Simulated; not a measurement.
# How long does r²SCAN take for Ge12Se12?

The system is a slab of composition Ge12Se12. A run at the r²SCAN level (24 atoms, 10×10×1 k mesh) finished in 13 min, on 4 threads of an Arm Neoverse V1.

Cell: 24 atoms, edges of 3.830, 4.380 and 45.759 Å, angles of 90°. Single points with bands on a path, computed with an electronic-structure code. Settings: a 10×10×1 k mesh; no spin polarisation. Each run used 4 threads of an Arm Neoverse V1.

| Method | Basis | Gap (eV) | Wall time | Notes |
| --- | --- | --- | --- | --- |
| LDA | PAW, 420 eV | 0.59 | 8.4 min |  |
| PBE | PAW, 420 eV | 0.64 | 8.5 min |  |
| r²SCAN | PAW, 500 eV | 0.82 | 13 min | also fields on a grid |

No ratio to PBE is drawn for r²SCAN, since the runs differ in settings.

The r²SCAN run was launched with `dft run input.yaml --threads 4 --pin off --max-ram 11264MiB --backend cpu --events-out ev --progress --plain --runs-dir out`.

Each time is the wall time of a single run on a shared host, where other jobs can slow it. The program was a development build of December 2026, and later builds may differ in speed. Gaps lie between the cell's highest filled and lowest empty level on the k mesh. Results belong to these settings; their convergence is not shown here.
